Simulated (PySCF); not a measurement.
# Timings for C6H11P: KT2 and PBE0

C6H11P (SMILES C=CCP=CCC) has 18 atoms, and is taken here as neutral and with spin multiplicity 1. A TDDFT calculation at the PBE0/def2-SVPD level (232 basis functions) needed 40 s in PySCF, on 1 thread of an Arm Neoverse V1. Every run below took under a minute.

Neighbour distances: C–P 1.67 to 1.89 Å, C–C 1.32 to 1.53 Å, C–H 1.08 to 1.10 Å. TDDFT calculations with polarisability, run with PySCF 2.14.0 (with in-house routines). Settings: density fitting. Each one ran with 1 thread of an Arm Neoverse V1.

| Method | Basis | Lowest singlet excitation (eV) | HOMO–LUMO gap (eV) | Wall time | Notes |
| --- | --- | --- | --- | --- | --- |
| KT2 | IGLO-II (233 functions) | 3.93 | 3.62 | 42 s | 3 singlets and 5 triplets; Tamm–Dancoff |
| PBE0 | def2-SVPD (232 functions) | 4.37 | 5.47 | 40 s | 6 singlets and 2 triplets |

No ratio is drawn from the two times, since the runs differ in settings.

Times are wall-clock times, each measured once on a shared host, where other jobs can slow it. The results hold for the settings shown, and need not be converged.
